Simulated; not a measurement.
# The cost of calculations on Si10H18S

Si10H18S has 29 atoms, and is taken here as neutral and with spin multiplicity 1. A run at the MP2/def2-SVP level (288 basis functions) needed 20 s, on 4 threads of an Arm Neoverse V1, building on an earlier run. Every run below took under a minute.

Neighbour distances: Si–S 2.17 Å, Si–Si 2.35 to 2.36 Å, S–H 1.37 Å, Si–H 1.51 Å. Single points, run with an electronic-structure code. Settings: no search from other starts. Each one ran with 4 threads of an Arm Neoverse V1.

| Method | Basis | Energy (hartree) | Correlation energy (hartree) | HOMO–LUMO gap (eV) | Dipole (D) | Wall time | Notes |
| --- | --- | --- | --- | --- | --- | --- | --- |
| PBE-D4 | def2-SVP (288 functions) | −3301.34598 | – | 4.04 | – | 10 s | started from an earlier run |
| r²SCAN-D4 | def2-TZVP (515 functions) | −3303.85437 | – | 4.39 | 1.19 | 49 s | started from an earlier run; also forces |
| HF | 6-31G (179 functions) | −3296.80169 | – | 11.27 | – | 5.5 s |  |
| B3LYP-D4 | 6-31G (179 functions) | −3303.84353 | – | 5.81 | – | 10 s |  |
| PBE0-D4 | def2-SVP (288 functions) | −3301.68386 | – | 5.87 | – | 21 s | started from an earlier run |
| MP2 | def2-SVP (288 functions) | −3297.46997 | −1.11248 | – | – | 20 s | 55 frozen orbitals; started from an earlier run |

At the same numerical settings on the same kind of machine, B3LYP-D4/6-31G took about 1.8 times as long as HF/6-31G. No ratio to HF/6-31G is drawn for PBE0-D4/def2-SVP or MP2/def2-SVP, since the runs differ in settings.

The MP2/def2-SVP run was launched with `dft run in.yaml --threads 4 --pin off --events-out ev --progress --plain --max-ram 6963MiB`.

Each time is the wall time of a single run on a host shared with other jobs, which makes it rough. The times of the program are those of a development build of December 2026. Results belong to these settings; their convergence is not shown here.
